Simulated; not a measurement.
# Cu2ZnSnS4 at 5 levels of theory: results, times and hardware

The system is a crystal of composition Cu2ZnSnS4. A run at the HSE06 level (8 atoms, 4×4×4 k mesh) needed 1.8 min, on one NVIDIA H100 GPU and 2 threads of an AMD EPYC 7R13 (Zen 3). Every run below took under five minutes.

Cell: 8 atoms, space group I-42m, edges of 6.638 Å, angles of 132°, 132° and 70.3°, 19.81 Å³ per atom. Single points with forces, stress and bands on a path, run with an electronic-structure code. Settings: no spin polarisation.
- PBE (plane waves to 420 eV with PAW; 6×6×6 mesh; also fields on a grid): 22 s on 2 threads of an AMD EPYC 7R13 (Zen 3); gap 0.06 eV, pressure 2.4 GPa, largest force 0.174 eV/Å
- r²SCAN (plane waves to 500 eV with PAW; 6×6×6 mesh; also fields on a grid): 24 s on 2 threads of an AMD EPYC 7R13 (Zen 3); gap 0.33 eV, pressure 0.0 GPa, largest force 0.001 eV/Å
- HSE06 (plane waves to 420 eV with PAW; 4×4×4 mesh): 1.8 min on one NVIDIA H100 GPU and 2 threads of an AMD EPYC 7R13 (Zen 3); gap 1.16 eV, pressure 0.9 GPa, largest force 0.393 eV/Å
- PBE0 (plane waves to 420 eV with PAW; 4×4×4 mesh): 2.1 min on 4 threads of an Intel Xeon 6975P-C (Granite Rapids); gap 1.81 eV, pressure 0.7 GPa, largest force 0.419 eV/Å

No ratio to PBE is drawn for r²SCAN, HSE06 or PBE0, since the runs differ in hardware or settings.

Starting cell: 8 atoms, space group I-42m, edges of 6.703 Å, angles of 131.9°, 131.9° and 70.4°, 20.43 Å³ per atom. Relaxations of cell and atoms, run with an electronic-structure code. Settings: a 6×6×6 k mesh; no spin polarisation. Hardware for each run: 4 threads of an Intel Xeon 6975P-C (Granite Rapids).
- LDA (plane waves to 420 eV with PAW): 19 s; relaxed volume 18.81 Å³/atom, gap 0.02 eV
- r²SCAN (plane waves to 500 eV with PAW): 36 s; relaxed volume 19.81 Å³/atom, gap 0.33 eV

No ratio is drawn from the two times, since the runs differ in settings.

The r²SCAN (relaxation) run was launched with `dft run input.yaml --threads 4 --pin off --max-ram 7372MiB --backend cpu --events-out ev --progress --plain --runs-dir out`.

Times are wall-clock times, each measured once on a host shared with other jobs, which makes it rough. Other jobs may have used the GPU too. The times of the program are those of a development build of December 2026. Gaps are read on the k mesh, which can miss the band edges. Results belong to these settings; their convergence is not shown here.
